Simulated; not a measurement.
# What r²SCAN and CCSD(T) cost for AlSi2H2OCl

AlSi2H2OCl has 7 atoms, and is taken here as neutral and with spin multiplicity 1. A run at the CCSD(T)/def2-SVP level (96 basis functions) needed 19 s, on 1 thread of an AMD EPYC (Zen 3). Every run below took under a minute.

Neighbour distances include: Al–Cl 2.09 Å, Si–Si 2.24 Å, Al–Si 2.41 to 2.52 Å, Si–O 1.66 Å. Single points, computed with an electronic-structure code. Hardware for each run: 1 thread of an AMD EPYC (Zen 3).
- PBE0 (def2-TZVPD, 233 functions; also forces): 38 s; energy −1357.63749 hartree, HOMO–LUMO gap 3.97 eV, dipole 1.87 D
- MP2 (def2-TZVPP, 227 functions; 21 frozen orbitals): 28 s; energy −1356.19970 hartree, correlation energy −0.72063 hartree
- CCSD(T) (def2-SVP, 96 functions; 21 frozen orbitals): 19 s; energy −1355.54748 hartree, correlation energy −0.61713 hartree

No ratio to PBE0/def2-TZVPD is drawn for MP2/def2-TZVPP or CCSD(T)/def2-SVP, since the runs differ in settings.

Another geometry was used too. Neighbour distances include: Al–Cl 2.05 Å, Si–Si 2.33 Å, Al–Si 2.42 to 2.72 Å, Si–O 1.61 Å. Single point, run with an electronic-structure code. Settings: def2-SVP (96 functions); no search from other starts. r²SCAN-D4 took 7.5 s on 1 thread of an AMD EPYC (Zen 3). Result: energy −1357.52377 hartree, HOMO–LUMO gap 2.30 eV.

The CCSD(T)/def2-SVP run was launched with `dft run input.yaml --threads 1 --pin off --max-ram 2610MiB --events-out events.jsonl --progress --plain --runs-dir runs`.

Times are wall-clock times, each measured once on a shared host, where other jobs can slow it. The times of the program are those of a development build of December 2026. Unless noted, its times include a search for a lower state from other starts. The results hold for the settings shown, and need not be converged.
